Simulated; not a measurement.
CaMg2C3 at 2 levels of theory: results, times and hardware

The system is a crystal of composition CaMg2C3. A run at the r²SCAN level (6 atoms, 8×8×8 k mesh) finished in 15 s, on 1 thread of an Intel Xeon 6975P-C (Granite Rapids).

Starting cell: 6 atoms, space group Immm, edges of 4.975 Å, angles of 118.4°, 108.6° and 101.9°, 15.46 Å³ per atom. Relaxation of cell and atoms, computed with an electronic-structure code. Settings: plane waves to 420 eV with PAW; a 4×4×4 k mesh; no spin polarisation. PBE took 15 s on 1 thread of an Intel Xeon 6975P-C (Granite Rapids). Result: relaxed volume 16.24 Å³/atom, no gap.

Another cell: 6 atoms, space group Immm, edges of 5.235 Å, angles of 117°, 110.7° and 101°, 18.05 Å³ per atom. Single point with forces and stress, run with an electronic-structure code. Settings: plane waves to 500 eV with PAW; an 8×8×8 k mesh; no spin polarisation. r²SCAN took 15 s on 1 thread of an Intel Xeon 6975P-C (Granite Rapids). Result: no gap, pressure −1.1 GPa, largest force 0.257 eV/Å.

The r²SCAN run was launched with:
    dft run input.yaml --threads 1 --pin off --max-ram 2560MiB --backend cpu --events-out ev --progress --plain --runs-dir out

Times are wall-clock times, each measured once on a shared host, where other jobs can slow it. The times of the program are those of a development build of December 2026. Results belong to these settings; their convergence is not shown here.
